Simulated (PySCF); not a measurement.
# How long does B3LYP take for C3H6Se?

C3H6Se (SMILES C=CC[SeH]) has 10 atoms, and is taken here as neutral and with spin multiplicity 1. An NMR calculation at the B3LYP/pcSseg-1 level (122 basis functions) finished in 8.2 s in PySCF, on 1 thread of an Arm Neoverse V1.

Neighbour distances: C–Se 1.99 Å, C–C 1.32 to 1.48 Å, Se–H 1.45 Å, C–H 1.08 to 1.09 Å. NMR calculations, computed with PySCF 2.14.0 (with in-house routines). Settings: pcSseg-1 (122 functions); density fitting. Each run used 1 thread of an Arm Neoverse V1.

| Method | Mean C shielding (ppm) | Mean H shielding (ppm) | HOMO–LUMO gap (eV) | Wall time | Notes |
| --- | --- | --- | --- | --- | --- |
| B3LYP | 80.2 | 27.61 | 5.82 | 8.2 s | continuum solvent, chloroform |
| PBE0 | 86.2 | 27.56 | 6.16 | 9.2 s | also field gradients |

No cost ratio is given, since the runs differ in settings.

Times are wall-clock times, each measured once on a shared host, where other jobs can slow it. The results hold for the settings shown, and need not be converged.
